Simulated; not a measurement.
# How long does CCSD(T) take for C5H7BrO2?

C5H7BrO2 (SMILES O=C1CCC(Br)CO1) has 15 atoms, and is taken here as neutral and with spin multiplicity 1. A run at the CCSD(T)/def2-SVP level (165 basis functions) took 95 s, on 4 threads of an Arm Neoverse V1. Every run below took under five minutes.

Neighbour distances: C–Br 1.99 Å, C–O 1.20 to 1.42 Å, C–C 1.52 to 1.53 Å, C–H 1.10 to 1.11 Å. Single points, run with an electronic-structure code. Each run used 4 threads of an Arm Neoverse V1.
- MP2 (def2-TZVPP, 363 functions; 16 frozen orbitals): 17 s; energy −2917.26392 hartree, correlation energy −1.56193 hartree
- CCSD(T) (def2-SVP, 165 functions; 16 frozen orbitals): 95 s; energy −2916.35260 hartree, correlation energy −1.36147 hartree

No ratio is drawn from the two times, since the runs differ in settings.

Another geometry was used too. Neighbour distances: C–Br 1.96 Å, C–O 1.20 to 1.41 Å, C–C 1.51 to 1.53 Å, C–H 1.09 to 1.10 Å. Single point, run with an electronic-structure code. Settings: def2-SVP (165 functions); no search from other starts. r²SCAN-D4 took 2.8 s on 4 threads of an Arm Neoverse V1. Result: energy −2918.59819 hartree.

The CCSD(T)/def2-SVP run was launched with `dft run input.yaml --threads 4 --pin off --max-ram 7830MiB --events-out events.jsonl --progress --plain --runs-dir runs`.

Times are wall-clock times, each measured once on a shared host, where other jobs can slow it. The times of the program are those of a development build of December 2026. Unless noted, its times include a search for a lower state from other starts. The results hold for the settings shown, and need not be converged.
